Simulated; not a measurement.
# Li6S2 at 2 levels of theory: results, times and hardware

Li6S2 has 8 atoms, and is taken here with a charge of −1 and with spin multiplicity 2. A run at the PBE0-D4/def2-TZVPD level (194 basis functions) finished in 8.0 s, on 4 threads of an AMD EPYC 7R43 (Zen 3), building on an earlier run. Every run below took under ten seconds.

Neighbour distances: Li–S 2.24 to 2.36 Å, Li–Li 2.58 to 3.16 Å. Single points, computed with an electronic-structure code. Settings: def2-TZVPD (194 functions); unrestricted; no search from other starts; started from an earlier run. Hardware for each run: 4 threads of an AMD EPYC 7R43 (Zen 3).
- PBE-D4: 4.8 s; energy −841.35001 hartree
- PBE0-D4: 8.0 s; energy −841.43972 hartree

No ratio is drawn from the two times, because of a start from an earlier run. The highest filled level lies above zero in at least one run, where the extra charge is then held only by the finite basis. ⟨S²⟩ of the unrestricted determinant reaches 1.46, against 0.75 for a pure spin state.

The PBE0-D4 run was launched with `dft run in.yaml --threads 4 --pin off --events-out ev --progress --plain --max-ram 3916MiB`.

Times are wall-clock times, each measured once on a shared host, where other jobs can slow it. The times of the program are those of a development build of December 2026. The results hold for the settings shown, and need not be converged.
